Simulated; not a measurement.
# CH6Si3: results and run times by method

CH6Si3 (SMILES [SiH2]=[Si]=C[SiH3]) has 10 atoms, and is taken here as neutral and with spin multiplicity 1. A run at the r²SCAN-D4/def2-SVP level (98 basis functions) took 5.1 s, on 2 threads of an Intel Xeon at 2.5 GHz (Skylake/Cascade Lake). Every run below took under ten seconds.

Neighbour distances: Si–Si 2.23 Å, Si–C 1.77 to 1.87 Å, Si–H 1.47 to 1.50 Å, C–H 1.09 Å. Single points, run with an electronic-structure code. Each run used 2 threads of an Intel Xeon at 2.5 GHz (Skylake/Cascade Lake).
- r²SCAN-D4 (def2-SVP, 98 functions; no search from other starts): 5.1 s; energy −909.66609 hartree
- HF (STO-3G, 38 functions): 0.95 s; energy −897.51264 hartree

No cost ratio is given, since the runs differ in settings.

The r²SCAN-D4/def2-SVP run was launched with `dft run input.yaml --threads 2 --pin off --max-ram 4350MiB --events-out events.jsonl --progress --plain --runs-dir runs`.

Times are wall-clock times, each measured once on a host shared with other jobs, which makes it rough. The times of the program are those of a development build of December 2026. Unless noted, its times include a search for a lower state from other starts. Results belong to these settings; their convergence is not shown here.
